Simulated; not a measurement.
SiH4O4: results and run times by method

SiH4O4 has 9 atoms, and is taken here with a charge of +1 and with spin multiplicity 2. A run at the PBE0-D4/def2-TZVP level (185 basis functions) took 2.5 s, on 4 threads of an Intel Xeon Platinum 8581C (Emerald Rapids), building on an earlier run.

Neighbour distances: Si–O 1.67 to 2.08 Å, O–O 1.59 Å, Si–H 1.47 Å, O–H 0.97 Å. Single points, run with an electronic-structure code. Settings: def2-TZVP (185 functions); unrestricted; no search from other starts; started from an earlier run. Each run used 4 threads of an Intel Xeon Platinum 8581C (Emerald Rapids).

Method     Energy (hartree)  Wall time
PBE-D4     −592.14977        1.7 s
r²SCAN-D4  −592.43008        2.9 s
PBE0-D4    −592.14831        2.5 s

No ratio to PBE-D4 is drawn for r²SCAN-D4 or PBE0-D4, because of a start from an earlier run.

The PBE0-D4 run was launched with:
    dft run in.yaml --threads 4 --pin off --events-out ev --progress --plain --max-ram 3916MiB

Times are wall-clock times, each measured once on a shared host, where other jobs can slow it. The program was a development build of December 2026, and later builds may differ in speed. Results belong to these settings; their convergence is not shown here.
